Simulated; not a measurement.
# What HF and r²SCAN cost for BSi2H2OCl

BSi2H2OCl (SMILES Cl[Si]1=[SiH]OB1) has 7 atoms, and is taken here as neutral and with spin multiplicity 1. A run at the r²SCAN-D4/def2-SVP level (92 basis functions) finished in 3.3 s, on 1 thread of an Arm Neoverse V1. Every run below took under ten seconds.

Neighbour distances include: Si–Cl 2.13 Å, Si–Si 2.35 Å, Si–O 1.67 Å, B–Si 2.00 Å. Single points, computed with an electronic-structure code. Each run used 1 thread of an Arm Neoverse V1.
- r²SCAN-D4 (def2-SVP, 92 functions; no search from other starts): 3.3 s; energy −1139.92732 hartree
- HF (STO-3G, 39 functions): 0.26 s; energy −1125.17399 hartree

No cost ratio is given, since the runs differ in settings.

The r²SCAN-D4/def2-SVP run was launched with `dft run input.yaml --threads 1 --pin off --max-ram 2610MiB --events-out events.jsonl --progress --plain --runs-dir runs`.

Each time is the wall time of a single run on a shared host, where other jobs can slow it. The program was a development build of December 2026, and later builds may differ in speed. Unless noted, its times include a search for a lower state from other starts. The results hold for the settings shown, and need not be converged.
